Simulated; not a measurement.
# What r²SCAN and CCSD(T) cost for C6H10O2

C6H10O2 (SMILES C=C(C=COC)OC) has 18 atoms, and is taken here as neutral and with spin multiplicity 1. A run at the CCSD(T)/def2-SVP level (162 basis functions) needed 2.4 min, on 2 threads of an Arm Neoverse V1. Every run below took under five minutes.

Neighbour distances: C–O 1.34 to 1.40 Å, C–C 1.35 to 1.46 Å, C–H 1.09 to 1.10 Å. Single points, computed with an electronic-structure code. Each one ran with 2 threads of an Arm Neoverse V1.
- MP2 (def2-TZVPP, 388 functions; 8 frozen orbitals): 27 s; energy −384.30181 hartree, correlation energy −1.45963 hartree
- CCSD(T) (def2-SVP, 162 functions; 8 frozen orbitals): 2.4 min; energy −383.69344 hartree, correlation energy −1.29029 hartree

No cost ratio is given, since the runs differ in settings.

Another geometry was used too. Neighbour distances: C–O 1.35 to 1.41 Å, C–C 1.34 to 1.46 Å, C–H 1.07 to 1.10 Å. Single point, computed with an electronic-structure code. Settings: def2-SVP (162 functions); no search from other starts. r²SCAN-D4 took 5.4 s on 2 threads of an Arm Neoverse V1. Result: energy −384.52340 hartree, HOMO–LUMO gap 3.98 eV.

The CCSD(T)/def2-SVP run was launched with `dft run input.yaml --threads 2 --pin off --max-ram 5220MiB --events-out events.jsonl --progress --plain --runs-dir runs`.

Times are wall-clock times, each measured once on a shared host, where other jobs can slow it. The program was a development build of December 2026, and later builds may differ in speed. Unless noted, its times include a search for a lower state from other starts. Results belong to these settings; their convergence is not shown here.
